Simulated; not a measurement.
# How long does r²SCAN take for Si3HClF?

Si3HClF (SMILES F[Si]([SiH])=[Si]Cl) has 6 atoms, and is taken here as neutral and with spin multiplicity 2. A run at the r²SCAN-D4/def2-SVP level (91 basis functions) finished in 3.9 s, on 2 threads of an Intel Xeon 6975P-C (Granite Rapids).

Neighbour distances: Si–Cl 2.15 Å, Si–Si 2.26 Å, Si–F 1.67 Å, Si–H 1.51 Å. Single points, run with an electronic-structure code. Settings: unrestricted. Hardware for each run: 2 threads of an Intel Xeon 6975P-C (Granite Rapids).

| Method | Basis | Energy (hartree) | Wall time | Notes |
| --- | --- | --- | --- | --- |
| r²SCAN-D4 | def2-SVP (91 functions) | −1428.44114 | 3.9 s | no search from other starts |
| HF | STO-3G (42 functions) | −1409.93885 | 0.79 s |  |

No cost ratio is given, since the runs differ in settings. ⟨S²⟩ of the unrestricted determinant reaches 1.24, against 0.75 for a pure spin state.

The r²SCAN-D4/def2-SVP run was launched with `dft run input.yaml --threads 2 --pin off --max-ram 4350MiB --events-out events.jsonl --progress --plain --runs-dir runs`.

Each time is the wall time of a single run on a shared host, where other jobs can slow it. The program was a development build of December 2026, and later builds may differ in speed. Unless noted, its times include a search for a lower state from other starts. Results belong to these settings; their convergence is not shown here.
